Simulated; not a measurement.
# Timings for CH2OSn2: HF and r²SCAN

CH2OSn2 has 6 atoms, and is taken here as neutral and with spin multiplicity 1. A run at the r²SCAN-D4/def2-SVP level (90 basis functions) finished in 5.7 s, on 1 thread of an Intel Xeon at 2.5 GHz (Skylake/Cascade Lake). Every run below took under ten seconds.

Neighbour distances: Sn–O 2.03 Å, Sn–C 1.99 to 2.25 Å, O–H 0.95 Å, C–H 1.09 Å. Single points, run with an electronic-structure code. Hardware for each run: 1 thread of an Intel Xeon at 2.5 GHz (Skylake/Cascade Lake).
- r²SCAN-D4 (def2-SVP, 90 functions; no search from other starts; core potential): 5.7 s; energy −543.10187 hartree
- HF (STO-3G, 66 functions): 6.6 s; energy −12038.84670 hartree

No cost ratio is given, since the runs differ in settings.

The r²SCAN-D4/def2-SVP run was launched with `dft run input.yaml --threads 1 --pin off --max-ram 2610MiB --events-out events.jsonl --progress --plain --runs-dir runs`.

Each time is the wall time of a single run on a shared host, where other jobs can slow it. The program was a development build of December 2026, and later builds may differ in speed. Unless noted, its times include a search for a lower state from other starts. Results belong to these settings; their convergence is not shown here.
